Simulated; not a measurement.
# C4H3B at 4 levels of theory: results, times and hardware

C4H3B (SMILES C#CB1C=C1) has 8 atoms, and is taken here as neutral and with spin multiplicity 1. A run at the CCSD(T)/def2-SVP level (85 basis functions) took 14 s, on 1 thread of an Intel Xeon at 2.5 GHz (Skylake/Cascade Lake). Every run below took under a minute.

Neighbour distances: C–C 1.23 to 1.36 Å, B–C 1.49 to 1.50 Å, C–H 1.08 to 1.10 Å. Single points, run with an electronic-structure code. Each run used 1 thread of an Intel Xeon at 2.5 GHz (Skylake/Cascade Lake).

| Method | Basis | Energy (hartree) | Correlation energy (hartree) | HOMO–LUMO gap (eV) | Dipole (D) | Wall time | Notes |
| --- | --- | --- | --- | --- | --- | --- | --- |
| PBE0 | def2-TZVPD (212 functions) | −178.79327 | – | 6.40 | 0.77 | 19 s | also forces |
| MP2 | def2-TZVPP (197 functions) | −178.54846 | −0.69109 | – | – | 14 s | 5 frozen orbitals |
| CCSD(T) | def2-SVP (85 functions) | −178.29500 | −0.63321 | – | – | 14 s | 5 frozen orbitals |

No ratio to PBE0/def2-TZVPD is drawn for MP2/def2-TZVPP or CCSD(T)/def2-SVP, since the runs differ in settings.

Another geometry was used too. Neighbour distances: C–C 1.20 to 1.35 Å, B–C 1.49 Å, C–H 1.05 to 1.07 Å. Single point, computed with an electronic-structure code. Settings: def2-SVP (85 functions); no search from other starts. r²SCAN-D4 took 2.6 s on 1 thread of an Intel Xeon at 2.5 GHz (Skylake/Cascade Lake). Result: energy −178.71285 hartree.

The CCSD(T)/def2-SVP run was launched with `dft run input.yaml --threads 1 --pin off --max-ram 2610MiB --events-out events.jsonl --progress --plain --runs-dir runs`.

Each time is the wall time of a single run on a host shared with other jobs, which makes it rough. The times of the program are those of a development build of December 2026. Unless noted, its times include a search for a lower state from other starts. Results belong to these settings; their convergence is not shown here.
